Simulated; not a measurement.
# PtNi6Si8 at 3 levels of theory: results, times and hardware

The system is a supercell of composition PtNi6Si8. A run at the r²SCAN level (15 atoms, 4×4×4 k mesh) finished in 20 s, on one NVIDIA H100 GPU and 2 threads of an AMD EPYC 7R13 (Zen 3). Every run below took under a minute.

Cell: 15 atoms, edges of 6.549, 7.599 and 6.160 Å, angles of 55.7°, 73.4° and 51°, 13.03 Å³ per atom. Single points with forces, run with an electronic-structure code. Settings: a 4×4×4 k mesh; no spin polarisation. Each run used one NVIDIA H100 GPU and 2 threads of an AMD EPYC 7R13 (Zen 3).
- LDA (plane waves to 420 eV with PAW (an earlier set)): 16 s; no gap, largest force 0.321 eV/Å
- PBEsol (plane waves to 420 eV with PAW (an earlier set)): 16 s; no gap, largest force 0.155 eV/Å
- r²SCAN (plane waves to 500 eV with PAW (an earlier set)): 20 s; no gap, largest force 0.216 eV/Å

No ratio to LDA is drawn for r²SCAN, since the runs differ in settings.

Times are wall-clock times, each measured once on a host shared with other jobs, which makes it rough. Other jobs may have used the GPU too. The program was a development build of December 2026, and later builds may differ in speed. Results belong to these settings; their convergence is not shown here.
